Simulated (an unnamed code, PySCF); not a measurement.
# C2H7GeNO: results and run times by method

C2H7GeNO (SMILES C[N]([GeH3])C=O) has 12 atoms, and is taken here as neutral and with spin multiplicity 1.

Neighbour distances include: Ge–N 1.88 Å, C–O 1.22 Å, C–N 1.35 to 1.45 Å, Ge–H 1.53 to 1.54 Å. NMR calculations, computed with PySCF 2.14.0 (with in-house routines). Settings: pcSseg-1 (144 functions); density fitting.

| Method | Mean C shielding (ppm) | Mean H shielding (ppm) | HOMO–LUMO gap (eV) | Wall time | Hardware |
| --- | --- | --- | --- | --- | --- |
| KT3 | 88.0 | 26.96 | 5.43 | 19 s | 1 thread, Arm Neoverse V1 |
| PBE | 81.0 | 26.68 | 5.20 | 20 s | 1 thread, Arm Neoverse V1 |
| B3LYP | 77.2 | 26.95 | 7.14 | 13 s | 1 thread, Arm Neoverse V1 |
| PBE0 | 82.6 | 26.83 | 7.63 | 13 s | 1 thread, Arm Neoverse V2 |

At the same numerical settings on the same kind of machine, B3LYP took about 0.67 times as long as PBE. A ratio under one can come from fewer iterations or a quieter host. No ratio to PBE is drawn for PBE0, since the runs differ in hardware.

Another geometry was used too. Neighbour distances include: Ge–N 1.88 Å, C–O 1.22 Å, C–N 1.36 to 1.46 Å, Ge–H 1.53 to 1.54 Å. Single points, run with the unnamed code. Hardware for each run: 2 threads of an Intel Xeon at 2.7 GHz.

| Method | Basis | Energy (hartree) | Correlation energy (hartree) | Notes |
| --- | --- | --- | --- | --- |
| MP2 | def2-TZVPP (270 functions) | −2285.61677 | −1.03587 | 13 frozen orbitals |
| CCSD(T) | def2-SVP (123 functions) | −2284.99880 | −0.92302 | 13 frozen orbitals |

Another geometry was used too. Neighbour distances include: Ge–N 1.85 Å, C–O 1.20 Å, C–N 1.35 to 1.45 Å, Ge–H 1.49 to 1.50 Å. Single point, run with the unnamed code. Settings: def2-SVP (123 functions); no search from other starts. r²SCAN-D4 result: energy −2286.86509 hartree.

The CCSD(T)/def2-SVP run was launched with `dft run input.yaml --threads 2 --pin off --max-ram 4350MiB --events-out events.jsonl --progress --plain --runs-dir runs`.

Each time is the wall time of a single run on a host shared with other jobs, which makes it rough. The results hold for the settings shown, and need not be converged.
